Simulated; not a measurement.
# C3H8O3Si: results and run times by method

C3H8O3Si (SMILES C=CO[SiH](O)OC) has 15 atoms, and is taken here as neutral and with spin multiplicity 1. A run at the r²SCAN-D4/def2-SVP level (142 basis functions) finished in 3.0 s, on 4 threads of an Arm Neoverse N1. Every run below took under ten seconds.

Neighbour distances include: Si–O 1.62 Å, C–O 1.35 to 1.40 Å, C–C 1.32 Å, Si–H 1.46 Å. Single points, run with an electronic-structure code. Each one ran with 4 threads of an Arm Neoverse N1.
- r²SCAN-D4 (def2-SVP, 142 functions; no search from other starts): 3.0 s; energy −633.82000 hartree
- HF (STO-3G, 47 functions): 0.26 s; energy −624.01451 hartree

No cost ratio is given, since the runs differ in settings.

The r²SCAN-D4/def2-SVP run was launched with `dft run input.yaml --threads 4 --pin off --max-ram 7830MiB --events-out events.jsonl --progress --plain --runs-dir runs`.

Times are wall-clock times, each measured once on a host shared with other jobs, which makes it rough. The program was a development build of December 2026, and later builds may differ in speed. Unless noted, its times include a search for a lower state from other starts. Results belong to these settings; their convergence is not shown here.
